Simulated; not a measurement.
Ca5Ti2N6 at 2 levels of theory: results, times and hardware

The system is a periodic cell of composition Ca5Ti2N6. A run at the r²SCAN level (26 atoms, 5×5×3 k mesh) finished in 3.5 min, on 1 thread of an Arm Neoverse V2. Every run below took under five minutes.

Cell: 26 atoms, space group C2/c, edges of 6.107, 6.107 and 12.896 Å, angles of 101.4°, 101.4° and 64.9°, 16.28 Å³ per atom. Single points with forces, stress, populations and field gradients, computed with an electronic-structure code. Settings: a 5×5×3 k mesh; no spin polarisation. Each one ran with 1 thread of an Arm Neoverse V2.

Method  Basis        Gap (eV)  Pressure (GPa)  Largest force (eV/Å)  Wall time
PBE     PAW, 420 eV  1.79      −0.5            0.136                 2.0 min
r²SCAN  PAW, 500 eV  2.12      −2.2            0.295                 3.5 min

No ratio is drawn from the two times, since the runs differ in settings.

The r²SCAN run was launched with:
    dft run input.yaml --threads 1 --pin off --max-ram 2560MiB --backend cpu --events-out ev --progress --plain --runs-dir out

Each time is the wall time of a single run on a shared host, where other jobs can slow it. The program was a development build of December 2026, and later builds may differ in speed. Gaps are read on the k mesh, which can miss the band edges. Results belong to these settings; their convergence is not shown here.
